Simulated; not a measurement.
# CH3AlGe at 2 levels of theory: results, times and hardware

CH3AlGe has 6 atoms, and is taken here with a charge of −1 and with spin multiplicity 2. A run at the r²SCAN-D4/def2-SVPD level (106 basis functions) needed 3.6 s, on 2 threads of an Arm Neoverse V2.

Neighbour distances include: Al–Ge 2.40 Å, Ge–C 2.11 Å, Al–C 1.92 Å, Al–H 1.69 Å. No bond of normal length joins CH2AlGe and H, which come within 1.97 Å. Single points, run with an electronic-structure code. Settings: unrestricted. Each run used 2 threads of an Arm Neoverse V2.

| Method | Basis | Energy (hartree) | Wall time | Notes |
| --- | --- | --- | --- | --- |
| r²SCAN-D4 | def2-SVPD (106 functions) | −2358.83748 | 3.6 s | no search from other starts |
| HF | STO-3G (35 functions) | −2329.51830 | 0.30 s |  |

No cost ratio is given, since the runs differ in settings.

The r²SCAN-D4/def2-SVPD run was launched with `dft run input.yaml --threads 2 --pin off --max-ram 4350MiB --events-out events.jsonl --progress --plain --runs-dir runs`.

Each time is the wall time of a single run on a shared host, where other jobs can slow it. The times of the program are those of a development build of December 2026. Unless noted, its times include a search for a lower state from other starts. The results hold for the settings shown, and need not be converged.
